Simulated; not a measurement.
# C4H3BBrF: results and run times by method

C4H3BBrF (SMILES FB1C=CC=C1Br) has 10 atoms, and is taken here as neutral and with spin multiplicity 1. A run at the CCSD(T)/def2-SVP level (131 basis functions) finished in 37 s, on 2 threads of an Intel Xeon Platinum 8259CL (Cascade Lake). Every run below took under a minute.

Neighbour distances include: C–Br 1.88 Å, B–F 1.32 Å, C–C 1.35 to 1.51 Å, B–C 1.57 to 1.60 Å. Single points, run with an electronic-structure code. Each one ran with 2 threads of an Intel Xeon Platinum 8259CL (Cascade Lake).

| Method | Basis | Energy (hartree) | Correlation energy (hartree) | Wall time | Notes |
| --- | --- | --- | --- | --- | --- |
| MP2 | def2-TZVPP (276 functions) | −2851.11205 | −1.22846 | 19 s | 15 frozen orbitals |
| CCSD(T) | def2-SVP (131 functions) | −2850.31660 | −1.06939 | 37 s | 15 frozen orbitals |

No cost ratio is given, since the runs differ in settings.

Another geometry was used too. Neighbour distances include: C–Br 1.89 Å, B–F 1.30 Å, C–C 1.34 to 1.48 Å, B–C 1.57 to 1.59 Å. Single point, run with an electronic-structure code. Settings: def2-SVP (131 functions); no search from other starts. r²SCAN-D4 took 3.3 s on 2 threads of an Intel Xeon Platinum 8259CL (Cascade Lake). Result: energy −2852.41199 hartree, HOMO–LUMO gap 2.00 eV.

The CCSD(T)/def2-SVP run was launched with `dft run input.yaml --threads 2 --pin off --max-ram 5220MiB --events-out events.jsonl --progress --plain --runs-dir runs`.

Times are wall-clock times, each measured once on a host shared with other jobs, which makes it rough. The program was a development build of December 2026, and later builds may differ in speed. Unless noted, its times include a search for a lower state from other starts. The results hold for the settings shown, and need not be converged.
